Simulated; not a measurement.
# Mg31SbS32 at 2 levels of theory: results, times and hardware

The system is a supercell of composition Mg31SbS32 with a charge of +2 per cell. A run at the HSE06 level (64 atoms, 1×1×1 shifted k mesh) needed 26 s, on one NVIDIA GB200 GPU and 8 threads of an Arm Neoverse V2. Every run below took under a minute.

Cell: 64 atoms, edges of 10.364 Å, angles of 90°, 17.39 Å³ per atom. Single points with forces, populations and analysis of states, run with an electronic-structure code. Settings: a 1×1×1 shifted k mesh; spin-polarised; symmetry off. Hardware for each run: one NVIDIA GB200 GPU and 8 threads of an Arm Neoverse V2.

| Method | Basis | Gap (eV) | Largest force (eV/Å) | Net moment (μB) | Wall time |
| --- | --- | --- | --- | --- | --- |
| r²SCAN | PAW, 500 eV | 0.31 | 0.054 | 1.00 | 5.3 s |
| HSE06 | PAW, 420 eV | – | 0.176 | – | 26 s |

No ratio is drawn from the two times, since the runs differ in settings. At one k point in this cell, the results of HSE06 may be off.

The HSE06 run was launched with `dft run in.yaml --threads 8 --pin off --max-ram 118750MiB --runs-dir r --events-out ev --progress --plain --backend cuda --devices 0, --max-vram 170GiB`.

Each time is the wall time of a single run on a shared host, where other jobs can slow it. Other jobs may have used the GPU too. The times of the program are those of a development build of December 2026. With spin, its times can include a search for a lower state. Gaps lie between the cell's highest filled and lowest empty level on the k mesh. The results hold for the settings shown, and need not be converged.
